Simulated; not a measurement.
C5H7NO at 4 levels of theory: results, times and hardware

C5H7NO (SMILES NC1=CC(O)=CC1) has 14 atoms, and is taken here as neutral and with spin multiplicity 1. A run at the CCSD(T)/def2-SVP level (133 basis functions) finished in 59 s, on 2 threads of an Intel Xeon at 2.5 GHz (Skylake/Cascade Lake).

Neighbour distances include: C–O 1.35 Å, C–N 1.38 Å, C–C 1.36 to 1.52 Å, O–H 0.97 Å. Single points, run with an electronic-structure code. Each one ran with 2 threads of an Intel Xeon at 2.5 GHz (Skylake/Cascade Lake).

Method   Basis                       Energy (hartree)  Correlation energy (hartree)  HOMO–LUMO gap (eV)  Dipole (D)  Wall time  Notes
PBE0     def2-SVPD (199 functions)   −324.10588        –                             5.27                2.07        17 s       also forces
MP2      def2-TZVPP (315 functions)  −324.06220        −1.24586                      –                   –           32 s       7 frozen orbitals
CCSD(T)  def2-SVP (133 functions)    −323.54525        −1.09711                      –                   –           59 s       7 frozen orbitals

No ratio to PBE0/def2-SVPD is drawn for MP2/def2-TZVPP or CCSD(T)/def2-SVP, since the runs differ in settings.

Another geometry was used too. Neighbour distances include: C–O 1.36 Å, C–N 1.38 Å, C–C 1.34 to 1.50 Å, O–H 0.96 Å. Single point, run with an electronic-structure code. Settings: def2-SVP (133 functions); no search from other starts. r²SCAN-D4 took 5.1 s on 2 threads of an Intel Xeon at 2.5 GHz (Skylake/Cascade Lake). Result: energy −324.26614 hartree, HOMO–LUMO gap 3.76 eV.

The CCSD(T)/def2-SVP run was launched with:
    dft run input.yaml --threads 2 --pin off --max-ram 5220MiB --events-out events.jsonl --progress --plain --runs-dir runs

Each time is the wall time of a single run on a host shared with other jobs, which makes it rough. The program was a development build of December 2026, and later builds may differ in speed. Unless noted, its times include a search for a lower state from other starts. Results belong to these settings; their convergence is not shown here.
